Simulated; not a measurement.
# Timings for B2Sb3: wPBEh and r²SCAN

B2Sb3 has 5 atoms, and is taken here with a charge of −1 and with spin multiplicity 3, which need not be its ground state. A geometry optimisation at the r²SCAN-D4/def2-SVPD level (136 basis functions) needed 58 s, on 4 threads of an Arm Neoverse V2. Every run below took under a minute.

Neighbour distances at the start: Sb–Sb 2.89 Å, B–Sb 2.22 to 2.43 Å. Geometry optimisation, run with an electronic-structure code. Settings: def2-SVPD (136 functions); unrestricted; no search from other starts; core potential. r²SCAN-D4 took 58 s on 4 threads of an Arm Neoverse V2. Result: energy −770.69536 hartree.

The geometry is the same as at the start above. Single point with forces, computed with an electronic-structure code. Settings: def2-TZVPD (242 functions); unrestricted; no search from other starts; core potential. wPBEh took 12 s on 4 threads of an Arm Neoverse V2. Result: energy −770.42008 hartree.

The r²SCAN-D4/def2-SVPD run was launched with `dft run in.yaml --threads 4 --pin off --events-out ev --progress --plain --max-ram 4787MiB`.

Each time is the wall time of a single run on a shared host, where other jobs can slow it. The times of the program are those of a development build of December 2026. The results hold for the settings shown, and need not be converged.
